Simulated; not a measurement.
# Timings for NaGa63O95: PBE, HSE06 and more

The system is a supercell of composition NaGa63O95 with a charge of −1 per cell. A run at the HSE06 level (159 atoms, 1×1×1 k mesh) took 2.1 min, on one NVIDIA H100 GPU and 4 threads of an AMD EPYC 7R13 (Zen 3), building on an earlier run. Every run below took under five minutes.

Cell: 159 atoms, edges of 12.456, 12.333 and 11.754 Å, angles of 90°, 103.7° and 90°, 11.03 Å³ per atom. Single points with forces, run with an electronic-structure code. Settings: spin-polarised; total moment held. Each one ran with one NVIDIA H100 GPU and 4 threads of an AMD EPYC 7R13 (Zen 3).
- PBE (plane waves to 420 eV with PAW (an earlier set); 2×2×2 shifted mesh; started from an earlier run; also populations, field gradients and analysis of states): 85 s; gap 0.78 eV, largest force 0.187 eV/Å, net moment 1.00 μB
- r²SCAN (plane waves to 500 eV with PAW (an earlier set); 1×1×1 mesh): 20 s; gap 1.19 eV, largest force 0.339 eV/Å, net moment 1.00 μB
- HSE06 (plane waves to 420 eV with PAW (an earlier set); 1×1×1 mesh; started from an earlier run; also populations, field gradients and analysis of states): 2.1 min; gap 1.79 eV, largest force 0.433 eV/Å, net moment 1.00 μB

No ratio to PBE is drawn for r²SCAN or HSE06, since the runs differ in settings.

Times are wall-clock times, each measured once on a shared host, where other jobs can slow it. Other jobs may have used the GPU too. The times of the program are those of a development build of December 2026. With spin, its times can include a search for a lower state. Gaps lie between the cell's highest filled and lowest empty level on the k mesh. The results hold for the settings shown, and need not be converged.
